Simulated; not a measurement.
# The cost of calculations on Y2NiB10

The system is a periodic cell of composition Y2NiB10. A run at the r²SCAN level (26 atoms, 6×3×8 k mesh) took 7.9 min, on 2 threads of an Arm Neoverse V2. Every run below took under ten minutes.

Cell: 26 atoms, space group Pbam, edges of 5.537, 11.059 and 4.141 Å, angles of 90°, 9.75 Å³ per atom. Single points with forces and stress, run with an electronic-structure code.

| Method | Basis | k mesh | Gap (eV) | Pressure (GPa) | Largest force (eV/Å) | Wall time | Hardware | Notes |
| --- | --- | --- | --- | --- | --- | --- | --- | --- |
| PBE | PAW, 420 eV | 4×2×4 | none | 1.3 | 0.081 | 10 s | 4 threads, Arm Neoverse V1 | no spin polarisation |
| r²SCAN | PAW, 500 eV | 6×3×8 | none | −0.1 | 0.041 | 7.9 min | 2 threads, Arm Neoverse V2 | spin-polarised; also populations and field gradients |

No cost ratio is given, since the runs differ in hardware and settings.

The r²SCAN run was launched with `dft run input.yaml --threads 2 --pin off --max-ram 5120MiB --backend cpu --events-out ev --progress --plain --runs-dir out`.

Times are wall-clock times, each measured once on a host shared with other jobs, which makes it rough. The times of the program are those of a development build of December 2026. With spin, its times can include a search for a lower state. Some runs may not have reached the lowest state. Results belong to these settings; their convergence is not shown here.
